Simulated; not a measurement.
How long does CCSD(T) take for C2H5BBe?

C2H5BBe has 9 atoms, and is taken here as neutral and with spin multiplicity 1. A run at the CCSD(T)/def2-TZVP level (142 basis functions) took 24 s, on 1 thread of an Arm Neoverse V2. Every run below took under a minute.

Neighbour distances include: C–C 1.33 Å, B–C 1.43 Å, Be–C 1.74 Å, Be–B 1.88 Å. Single points, computed with an electronic-structure code. Hardware for each run: 1 thread of an Arm Neoverse V2.

Method   Basis                       Energy (hartree)  Correlation energy (hartree)  HOMO–LUMO gap (eV)  Dipole (D)  Wall time  Notes
PBE0     def2-TZVPD (178 functions)  −118.62777        –                             5.79                1.62        5.4 s      also forces
CCSD(T)  def2-TZVP (142 functions)   −118.50082        −0.56714                      –                   –           24 s       3 frozen orbitals

No cost ratio is given, since the runs differ in settings.

Another geometry was used too. Neighbour distances include: C–C 1.32 Å, B–C 1.43 Å, Be–C 1.78 Å, Be–B 1.90 Å. Single point, computed with an electronic-structure code. Settings: def2-SVP (76 functions); no search from other starts. r²SCAN-D4 took 1.8 s on 1 thread of an Arm Neoverse V2. Result: energy −118.57568 hartree.

The CCSD(T)/def2-TZVP run was launched with:
    dft run input.yaml --threads 1 --pin off --max-ram 2610MiB --events-out events.jsonl --progress --plain --runs-dir runs

Each time is the wall time of a single run on a shared host, where other jobs can slow it. The program was a development build of December 2026, and later builds may differ in speed. Unless noted, its times include a search for a lower state from other starts. Results belong to these settings; their convergence is not shown here.
